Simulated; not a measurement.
# C6H5NS at 3 levels of theory: results, times and hardware

C6H5NS (SMILES N#CC1=C(S)CC=C1) has 13 atoms, and is taken here as neutral and with spin multiplicity 1. A run at the CCSD(T)/def2-SVP level (141 basis functions) needed 69 s, on 2 threads of an Arm Neoverse V1. Every run below took under five minutes.

Neighbour distances include: C–S 1.75 Å, C–N 1.16 Å, C–C 1.35 to 1.51 Å, S–H 1.35 Å. Single points, run with an electronic-structure code. Each one ran with 2 threads of an Arm Neoverse V1.
- MP2 (def2-TZVPP, 329 functions; 12 frozen orbitals): 27 s; energy −683.47111 hartree, correlation energy −1.30298 hartree
- CCSD(T) (def2-SVP, 141 functions; 12 frozen orbitals): 69 s; energy −682.87324 hartree, correlation energy −1.16113 hartree

No ratio is drawn from the two times, since the runs differ in settings.

Another geometry was used too. Neighbour distances include: C–S 1.74 Å, C–N 1.15 Å, C–C 1.34 to 1.50 Å, S–H 1.34 Å. Single point, computed with an electronic-structure code. Settings: def2-SVP (141 functions); no search from other starts. r²SCAN-D4 took 4.5 s on 2 threads of an Arm Neoverse V1. Result: energy −684.01280 hartree, HOMO–LUMO gap 3.22 eV.

The CCSD(T)/def2-SVP run was launched with `dft run input.yaml --threads 2 --pin off --max-ram 5220MiB --events-out events.jsonl --progress --plain --runs-dir runs`.

Each time is the wall time of a single run on a host shared with other jobs, which makes it rough. The program was a development build of December 2026, and later builds may differ in speed. Unless noted, its times include a search for a lower state from other starts. Results belong to these settings; their convergence is not shown here.
